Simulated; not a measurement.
# How long does HSE06 take for Al15N16?

The system is a supercell of composition Al15N16 with a charge of −1 per cell. A run at the HSE06 level (31 atoms, 1×1×1 shifted k mesh) took 48 s, on one NVIDIA H100 GPU and 2 threads of an AMD EPYC 7R13 (Zen 3), building on an earlier run. Every run below took under a minute.

Cell: 31 atoms, edges of 6.260, 6.260 and 10.036 Å, angles of 90°, 90° and 120°, 10.99 Å³ per atom. Single points with forces, computed with an electronic-structure code. Settings: no spin polarisation. Hardware for each run: one NVIDIA H100 GPU and 2 threads of an AMD EPYC 7R13 (Zen 3).
- PBE (plane waves to 420 eV with PAW; 2×2×2 shifted mesh; started from an earlier run; also populations and analysis of states): 21 s; no gap, largest force 0.643 eV/Å
- r²SCAN (plane waves to 500 eV with PAW; 1×1×1 shifted mesh): 21 s; gap 0.14 eV, largest force 0.228 eV/Å
- HSE06 (plane waves to 420 eV with PAW; 1×1×1 shifted mesh; started from an earlier run; also populations and analysis of states): 48 s; gap 0.67 eV, largest force 0.373 eV/Å

No ratio to PBE is drawn for r²SCAN or HSE06, since the runs differ in settings. At one k point in this cell, the results of HSE06 may be off.

Times are wall-clock times, each measured once on a shared host, where other jobs can slow it. Other jobs may have used the GPU too. The times of the program are those of a development build of December 2026. Gaps lie between the cell's highest filled and lowest empty level on the k mesh. The 1×1×1 and 2×2×2 meshes are coarse, and a denser one would cost more. The results hold for the settings shown, and need not be converged.
